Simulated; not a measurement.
# How long does CCSD(T) take for Zn2H2Cl2?

Zn2H2Cl2 has 6 atoms, and is taken here as neutral and with spin multiplicity 1. A run at the CCSD(T)/def2-TZVP level (182 basis functions) finished in 52 s, on 4 threads of an Arm Neoverse V2, building on an earlier run. Every run below took under a minute.

Neighbour distances: Zn–Cl 2.33 Å, Zn–H 1.53 Å. Single points, computed with an electronic-structure code. Settings: no search from other starts. Each one ran with 4 threads of an Arm Neoverse V2.

| Method | Basis | Energy (hartree) | Correlation energy (hartree) | HOMO–LUMO gap (eV) | Wall time | Notes |
| --- | --- | --- | --- | --- | --- | --- |
| LDA | def2-TZVP (182 functions) | −4471.76345 | – | 5.69 | 1.1 s | started from an earlier run |
| PBE-D4 | def2-TZVP (182 functions) | −4479.62399 | – | 5.80 | 1.8 s | started from an earlier run |
| r²SCAN-D4 | def2-TZVP (182 functions) | −4480.45397 | – | 6.50 | 5.5 s | started from an earlier run; also forces |
| HF | 6-31G (84 functions) | −4475.19543 | – | 12.97 | 0.55 s |  |
| B3LYP-D4 | def2-TZVP (182 functions) | −4480.67907 | – | 7.38 | 3.4 s | started from an earlier run |
| CAM-B3LYP-D4 | def2-TZVP (182 functions) | −4480.79516 | – | 9.98 | 3.5 s | started from an earlier run |
| PBE0-D4 | def2-TZVP (182 functions) | −4479.73944 | – | 7.84 | 3.5 s | started from an earlier run |
| PBE-QIDH | def2-TZVP (182 functions) | −4479.01510 | – | – | 4.9 s | 28 frozen orbitals; started from an earlier run |
| RPA@PBE | def2-TZVP (182 functions) | −4477.51480 | −1.70480 | – | 3.8 s | 28 frozen orbitals; started from an earlier run |
| CCSD(T) | def2-TZVP (182 functions) | −4477.14224 | −1.22594 | – | 52 s | 28 frozen orbitals; started from an earlier run |

No ratio to PBE-D4/def2-TZVP is drawn for the higher levels, because of different settings or a start from an earlier run.

The CCSD(T)/def2-TZVP run was launched with `dft run in.yaml --threads 4 --pin off --events-out ev --progress --plain --max-ram 3916MiB`.

Each time is the wall time of a single run on a host shared with other jobs, which makes it rough. The program was a development build of December 2026, and later builds may differ in speed. The results hold for the settings shown, and need not be converged.
